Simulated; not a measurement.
# C2H8O3Si at 2 levels of theory: results, times and hardware

C2H8O3Si (SMILES COCO[SiH2]O) has 14 atoms, and is taken here as neutral and with spin multiplicity 1. A run at the r²SCAN-D4/def2-SVP level (128 basis functions) needed 2.2 s, on 2 threads of an Arm Neoverse V2.

Neighbour distances include: Si–O 1.63 Å, C–O 1.38 to 1.41 Å, Si–H 1.45 Å, O–H 0.95 Å. Single points, run with an electronic-structure code. Each one ran with 2 threads of an Arm Neoverse V2.

| Method | Basis | Energy (hartree) | Wall time | Notes |
| --- | --- | --- | --- | --- |
| r²SCAN-D4 | def2-SVP (128 functions) | −595.72957 | 2.2 s | no search from other starts |
| HF | STO-3G (42 functions) | −586.61919 | 0.18 s |  |

No ratio is drawn from the two times, since the runs differ in settings.

The r²SCAN-D4/def2-SVP run was launched with `dft run input.yaml --threads 2 --pin off --max-ram 4350MiB --events-out events.jsonl --progress --plain --runs-dir runs`.

Each time is the wall time of a single run on a shared host, where other jobs can slow it. The times of the program are those of a development build of December 2026. Unless noted, its times include a search for a lower state from other starts. The results hold for the settings shown, and need not be converged.
